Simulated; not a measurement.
# How long does CCSD(T) take for C3H7NO3S?

C3H7NO3S (SMILES NCCS(=O)OC=O) has 15 atoms, and is taken here as neutral and with spin multiplicity 1. A run at the CCSD(T)/def2-SVP level (151 basis functions) finished in 50 s, on 4 threads of an Arm Neoverse V1.

Neighbour distances include: S–O 1.48 to 1.77 Å, C–S 1.82 Å, C–O 1.20 to 1.33 Å, C–N 1.45 Å. Single points, computed with an electronic-structure code. Hardware for each run: 4 threads of an Arm Neoverse V1.
- MP2 (def2-TZVPP, 357 functions; 12 frozen orbitals): 11 s; energy −795.97793 hartree, correlation energy −1.60467 hartree
- CCSD(T) (def2-SVP, 151 functions; 12 frozen orbitals): 50 s; energy −795.09889 hartree, correlation energy −1.36915 hartree

No ratio is drawn from the two times, since the runs differ in settings.

Another geometry was used too. Neighbour distances include: S–O 1.44 to 1.77 Å, C–S 1.85 Å, C–O 1.20 to 1.31 Å, C–N 1.45 Å. Single point, computed with an electronic-structure code. Settings: def2-SVP (151 functions); no search from other starts. r²SCAN-D4 took 2.2 s on 4 threads of an Arm Neoverse V1. Result: energy −796.43229 hartree.

The CCSD(T)/def2-SVP run was launched with `dft run input.yaml --threads 4 --pin off --max-ram 7830MiB --events-out events.jsonl --progress --plain --runs-dir runs`.

Times are wall-clock times, each measured once on a host shared with other jobs, which makes it rough. The times of the program are those of a development build of December 2026. Unless noted, its times include a search for a lower state from other starts. The results hold for the settings shown, and need not be converged.
